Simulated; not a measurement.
# How long does CCSD(T) take for C3H6BF?

C3H6BF (SMILES BC1(F)CC1) has 11 atoms, and is taken here as neutral and with spin multiplicity 1. A run at the CCSD(T)/def2-TZVPP level (239 basis functions) needed 1.7 min, on 4 threads of an Arm Neoverse V2. Every run below took under five minutes.

Neighbour distances include: C–F 1.38 Å, C–C 1.48 to 1.52 Å, B–C 1.52 Å, C–H 1.08 Å. Single points, computed with an electronic-structure code. Each one ran with 4 threads of an Arm Neoverse V2.

| Method | Basis | Energy (hartree) | Correlation energy (hartree) | HOMO–LUMO gap (eV) | Dipole (D) | Wall time | Notes |
| --- | --- | --- | --- | --- | --- | --- | --- |
| LDA | def2-TZVPP (239 functions) | −240.62881 | – | 4.43 | – | 0.95 s |  |
| BLYP-D4 | def2-TZVPP (239 functions) | −242.58878 | – | 4.53 | – | 1.8 s |  |
| B97M-V | def2-TZVPP (239 functions) | −242.63998 | – | 5.14 | – | 6.0 s |  |
| r²SCAN-D4 | def2-TZVPP (239 functions) | −242.52875 | – | 5.12 | 1.89 | 3.4 s | also forces |
| HSE06-D4 | def2-TZVPP (239 functions) | −242.37529 | – | 6.07 | – | 2.2 s |  |
| PBE0-D4 | def2-TZVPP (239 functions) | −242.38902 | – | 6.86 | – | 2.0 s |  |
| r²SCANh-D4 | def2-TZVPP (239 functions) | −242.51884 | – | 5.97 | – | 3.8 s |  |
| B2PLYP | def2-TZVPP (239 functions) | −242.46713 | – | – | – | 3.7 s | 5 frozen orbitals |
| MP2 | def2-QZVPP (465 functions) | −242.17742 | −0.90824 | – | – | 17 s | 5 frozen orbitals |
| RPA@PBE | def2-TZVPP (239 functions) | −242.59054 | −1.38241 | – | – | 4.3 s | 5 frozen orbitals |
| CCSD(T) | def2-TZVPP (239 functions) | −242.17559 | −0.91720 | – | – | 1.7 min | 5 frozen orbitals |

At the same numerical settings on the same kind of machine, B2PLYP/def2-TZVPP took about 2.1 times as long as BLYP-D4/def2-TZVPP, RPA@PBE/def2-TZVPP about 2.4 times and CCSD(T)/def2-TZVPP about 58 times. No ratio to BLYP-D4/def2-TZVPP is drawn for r²SCAN-D4/def2-TZVPP or MP2/def2-QZVPP, since the runs differ in settings.

The CCSD(T)/def2-TZVPP run was launched with `dft run in.yaml --threads 4 --pin off --events-out ev --progress --plain --max-ram 10444MiB`.

Each time is the wall time of a single run on a shared host, where other jobs can slow it. The program was a development build of December 2026, and later builds may differ in speed. Unless noted, its times include a search for a lower state from other starts. The results hold for the settings shown, and need not be converged.
